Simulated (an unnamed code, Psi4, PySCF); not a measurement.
# Timings for KBr: PBE, CCSD(T) and more

KBr (SMILES [K][Br]) has 2 atoms, and is taken here as neutral and with spin multiplicity 1. A run at the CCSD(T)/ANO-RCC-VQZP level (131 basis functions) took 12 s in the unnamed code, on 1 thread of an Arm Neoverse V2. Every run below took under a minute.

Neighbour distances: K–Br 2.85 Å. Single points, computed with the unnamed code.

| Method | Basis | Energy (hartree) | Correlation energy (hartree) | Wall time | Hardware | Notes |
| --- | --- | --- | --- | --- | --- | --- |
| SVWN5 | STO-3G (31 functions) | −3134.29349 | – | 1.0 s | 1 thread, Arm Neoverse V2 |  |
| revPBE | STO-3G (31 functions) | −3139.50169 | – | 1.5 s | 1 thread, Arm Neoverse V2 |  |
| r²SCAN | STO-3G (31 functions) | −3139.90621 | – | 3.9 s | 1 thread, Arm Neoverse V2 |  |
| HF | STO-3G (31 functions) | −3137.81140 | – | 0.24 s | 1 thread, Arm Neoverse V2 |  |
| B3LYP | STO-3G (31 functions) | −3139.82509 | – | 1.9 s | 1 thread, Arm Neoverse V2 |  |
| HSE06 | STO-3G (31 functions) | −3139.45536 | – | 2.1 s | 1 thread, Arm Neoverse V2 |  |
| ωB97M-V | STO-3G (31 functions) | −3139.99711 | – | 30 s | 1 thread, Arm Neoverse V2 |  |
| B2PLYP | STO-3G (31 functions) | −3139.33804 | – | 2.3 s | 1 thread, Arm Neoverse V2 | 14 frozen orbitals |
| MP2 | STO-3G (31 functions) | −3137.83041 | −0.01902 | 0.26 s | 1 thread, Arm Neoverse V2 | 14 frozen orbitals |
| RPA@PBE | STO-3G (31 functions) | −3137.85091 | −0.05155 | 2.2 s | 1 thread, Arm Neoverse V2 | 14 frozen orbitals |
| MRCISD+Q(2,2) | def2-mTZVP (54 functions) | −3171.91553 | – | 4.5 s | 1 thread, Arm Neoverse V1 |  |
| CCSD(T) | STO-3G (31 functions) | −3137.83500 | −0.02360 | 0.40 s | 1 thread, Arm Neoverse V2 | 14 frozen orbitals |
| CCSD(T) | ANO-RCC-VQZP (131 functions) | −3206.58639 | −0.58031 | 12 s | 1 thread, Arm Neoverse V2 | 14 frozen orbitals |
| CCSDT | STO-3G (31 functions) | −3137.83508 | −0.02368 | 0.84 s | 1 thread, Arm Neoverse V2 | 14 frozen orbitals |
| CCSDT(Q) | STO-3G (31 functions) | −3137.83510 | −0.02370 | 1.2 s | 1 thread, Arm Neoverse V2 | 14 frozen orbitals |
| CCSDTQ | STO-3G (31 functions) | −3137.83508 | −0.02369 | 58 s | 1 thread, Arm Neoverse V2 | 14 frozen orbitals |
| full CI | STO-3G (31 functions) | −3137.83508 | – | 4.5 s | 1 thread, Arm Neoverse V2 | 14 frozen orbitals |

At the same numerical settings on the same kind of machine, B2PLYP/STO-3G took about 2.3 times as long as SVWN5/STO-3G, RPA@PBE/STO-3G about 2.2 times and full CI/STO-3G about 4.5 times. No ratio to SVWN5/STO-3G is drawn for some of the others, because of different hardware or settings or a very short run.

The geometry is the same as above. Single points, run with Psi4 1.11. Settings: def2-TZVPP (81 functions).

| Method | Energy (hartree) | Correlation energy (hartree) | HOMO–LUMO gap (eV) | Dipole (D) | Hardware | Notes |
| --- | --- | --- | --- | --- | --- | --- |
| PBE | −3173.55427 | – | 2.70 | 10.24 | 1 thread, Intel Xeon Platinum 8259CL (Cascade Lake) |  |
| r²SCAN | −3174.11270 | – | 3.67 | 10.70 | 1 thread, Intel Xeon Platinum 8259CL (Cascade Lake) |  |
| HF | −3171.66137 | – | 8.24 | 11.13 | 1 thread, Intel Xeon 6975P-C (Granite Rapids) | also forces |
| PBE0 | −3173.69414 | – | 4.37 | 10.60 | 1 thread, Intel Xeon Platinum 8259CL (Cascade Lake) |  |
| DSD-PBEP86 | −3172.95595 | – | – | – | 1 thread, Intel Xeon Platinum 8259CL (Cascade Lake) | 14 frozen orbitals; density fitting for correlation |
| MP2 | −3172.10047 | −0.43909 | – | – | 1 thread, Intel Xeon 6975P-C (Granite Rapids) | 14 frozen orbitals |
| MP3 | −3172.11604 | −0.45467 | – | – | 1 thread, Intel Xeon Platinum 8259CL (Cascade Lake) | 14 frozen orbitals |
| CCSD | −3172.11678 | −0.45541 | – | – | 1 thread, Intel Xeon 6975P-C (Granite Rapids) | 14 frozen orbitals |

No ratio to PBE is drawn for the higher levels, since the runs differ in hardware or settings. MP2 gives 96 % of the correlation energy of CCSD.

The starting geometry is the same as above. Geometry optimisations, run with the unnamed code.

| Method | Basis | Energy (hartree) | Dipole (D) | Wall time | Hardware | Notes |
| --- | --- | --- | --- | --- | --- | --- |
| PBE-D4 | def2-TZVPP (81 functions) | −3173.55509 | 10.27 | 4.0 s | 2 threads, Arm Neoverse V2 |  |
| r²SCAN-D4 | def2-TZVPP (81 functions) | −3174.11272 | 10.75 | 7.8 s | 2 threads, Arm Neoverse V2 |  |
| PBE0-D4 | x2c-TZVPPall (81 functions) | −3208.12527 | 10.45 | 10 s | 2 threads, Intel Xeon at 2.6 GHz | scalar-relativistic |
| B2PLYP | def2-TZVPP (81 functions) | −3173.63123 | – | 14 s | 2 threads, Arm Neoverse V2 | 14 frozen orbitals |

No ratio to PBE-D4/def2-TZVPP is drawn for r²SCAN-D4/def2-TZVPP, PBE0-D4/x2c-TZVPPall or B2PLYP/def2-TZVPP, because of different hardware or settings or possibly different numbers of steps.

The geometry is the same as at the start above. Single points, computed with PySCF 2.14.0. Settings: def2-TZVPP (81 functions). Each one ran with 1 thread of an Arm Neoverse V1.

| Method | Energy (hartree) | Correlation energy (hartree) | HOMO–LUMO gap (eV) | Dipole (D) | Notes |
| --- | --- | --- | --- | --- | --- |
| PBE | −3173.55427 | – | 2.70 | 10.24 |  |
| r²SCAN | −3174.11258 | – | 3.67 | 10.70 |  |
| B3LYP | −3174.20656 | – | 3.84 | 10.50 |  |
| B2PLYP | −3173.63120 | – | – | – | 14 frozen orbitals |
| CCSD(T) | −3172.12785 | −0.46647 | – | – | 14 frozen orbitals |

The CCSD(T)/ANO-RCC-VQZP run was launched with `dft run molecule.yaml --threads 1 --pin off --max-ram 3480MiB --events-out events.jsonl --progress --plain --runs-dir runs`.

Times are wall-clock times, each measured once on a shared host, where other jobs can slow it. The unnamed code was a development build of December 2026, and later builds may differ in speed. Unless noted, its times include a search for a lower state from other starts. The results hold for the settings shown, and need not be converged.
